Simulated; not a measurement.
# How long does B3LYP5 take for C3H6OZn?

C3H6OZn has 11 atoms, and is taken here with a charge of +1 and with spin multiplicity 2. A run at the B3LYP5/aug-cc-pVDZ level (205 basis functions) needed 27 s, on 4 threads of an Arm Neoverse V2.

Neighbour distances include: Zn–O 1.78 Å, Zn–C 1.92 Å, C–C 1.33 to 1.50 Å, O–H 0.96 Å. Single point, computed with an electronic-structure code. Settings: def2-TZVPD (256 functions); unrestricted. wPBEh took 65 s on 4 threads of an Arm Neoverse V2. Result: energy −1971.81135 hartree.

Another geometry was used too. Neighbour distances include: Zn–O 1.64 Å, Zn–C 1.76 Å, C–C 1.23 to 1.38 Å, O–H 0.88 Å. The geometry need not be a minimum. Single point with forces, run with an electronic-structure code. Settings: aug-cc-pVDZ (205 functions); unrestricted. B3LYP5 took 27 s on 4 threads of an Arm Neoverse V2. Result: energy −1971.97138 hartree.

The B3LYP5/aug-cc-pVDZ run was launched with `dft run in.yaml --threads 4 --pin off --events-out ev --progress --plain --max-ram 10444MiB`.

Each time is the wall time of a single run on a host shared with other jobs, which makes it rough. The program was a development build of December 2026, and later builds may differ in speed. Unless noted, its times include a search for a lower state from other starts. Results belong to these settings; their convergence is not shown here.
